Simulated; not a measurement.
# How long does r²SCAN take for La36SO53?

The system is a supercell of composition La36SO53 with a charge of +1 per cell. A run at the r²SCAN level (90 atoms, 1×1×1 k mesh) took 41 s, on 8 threads of an Intel Xeon 6975P-C (Granite Rapids). Every run below took under a minute.

Cell: 90 atoms, edges of 11.822, 11.822 and 12.376 Å, angles of 90°, 90° and 120°, 16.64 Å³ per atom. Single points with forces, computed with an electronic-structure code. Settings: a 1×1×1 k mesh; spin-polarised; total moment held. Each one ran with 8 threads of an Intel Xeon 6975P-C (Granite Rapids).

| Method | Basis | Gap (eV) | Largest force (eV/Å) | Net moment (μB) | Wall time | Notes |
| --- | --- | --- | --- | --- | --- | --- |
| PBE | PAW (an earlier set), 420 eV | none | 0.018 | 1.00 | 8.2 s | started from an earlier run |
| r²SCAN | PAW (an earlier set), 500 eV | 0.02 | 0.082 | 1.00 | 41 s |  |

No ratio is drawn from the two times, since the runs differ in settings.

The r²SCAN run was launched with `dft run input.yaml --threads 8 --pin off --max-ram 19783MiB --backend cpu --events-out ev --progress --plain --runs-dir out`.

Times are wall-clock times, each measured once on a shared host, where other jobs can slow it. The program was a development build of December 2026, and later builds may differ in speed. With spin, its times can include a search for a lower state. Gaps lie between the cell's highest filled and lowest empty level on the k mesh. The 1×1×1 mesh is coarse, and a denser one would cost more. The results hold for the settings shown, and need not be converged.
